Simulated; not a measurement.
How long does r²SCAN take for ZrH2O2F2?

ZrH2O2F2 has 7 atoms, and is taken here as neutral and with spin multiplicity 3, which need not be its ground state. A run at the r²SCAN-D4/def2-SVP level (97 basis functions) needed 5.4 s, on 2 threads of an Arm Neoverse V1.

Neighbour distances: Zr–F 1.94 Å, Zr–O 1.95 Å, Zr–H 2.54 to 2.55 Å, O–H 0.97 Å. Single points, computed with an electronic-structure code. Settings: unrestricted. Each one ran with 2 threads of an Arm Neoverse V1.

Method     Basis                    Energy (hartree)  Wall time  Notes
r²SCAN-D4  def2-SVP (97 functions)  −398.07096        5.4 s      no search from other starts; core potential
HF         STO-3G (49 functions)    −3848.26922       3.3 s

No ratio is drawn from the two times, since the runs differ in settings.

The r²SCAN-D4/def2-SVP run was launched with:
    dft run input.yaml --threads 2 --pin off --max-ram 5220MiB --events-out events.jsonl --progress --plain --runs-dir runs

Each time is the wall time of a single run on a host shared with other jobs, which makes it rough. The program was a development build of December 2026, and later builds may differ in speed. Unless noted, its times include a search for a lower state from other starts. The results hold for the settings shown, and need not be converged.
